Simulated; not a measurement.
# Timings for KNa2YSi6O15: PBE and r²SCAN

The system is a periodic cell of composition KNa2YSi6O15. A run at the r²SCAN level (50 atoms, 3×3×3 k mesh) needed 5.3 min, on 1 thread of an Arm Neoverse V2.

Starting cell: 50 atoms, space group Imma, edges of 10.125 Å, angles of 130°, 84.7° and 116.7°, 13.60 Å³ per atom. Relaxation of the atoms, computed with an electronic-structure code. Further output: populations, fields on a grid and field gradients. Settings: plane waves to 420 eV with PAW; a 3×3×3 k mesh; no spin polarisation. PBE took 13 min on 1 thread of an Arm Neoverse V2. Result: gap 4.99 eV.

Cell: 50 atoms, space group Imma, edges of 10.125 Å, angles of 130°, 84.7° and 116.7°, 13.60 Å³ per atom. Single point with forces, stress, populations, fields on a grid and field gradients, computed with an electronic-structure code. Settings: plane waves to 500 eV with PAW; a 3×3×3 k mesh; no spin polarisation. r²SCAN took 5.3 min on 1 thread of an Arm Neoverse V2. Result: gap 5.58 eV, pressure −2.0 GPa, largest force 0.475 eV/Å.

The r²SCAN run was launched with `dft run input.yaml --threads 1 --pin off --max-ram 3072MiB --backend cpu --events-out ev --progress --plain --runs-dir out`.

Times are wall-clock times, each measured once on a shared host, where other jobs can slow it. The program was a development build of December 2026, and later builds may differ in speed. Gaps are read on the k mesh, which can miss the band edges. Results belong to these settings; their convergence is not shown here.
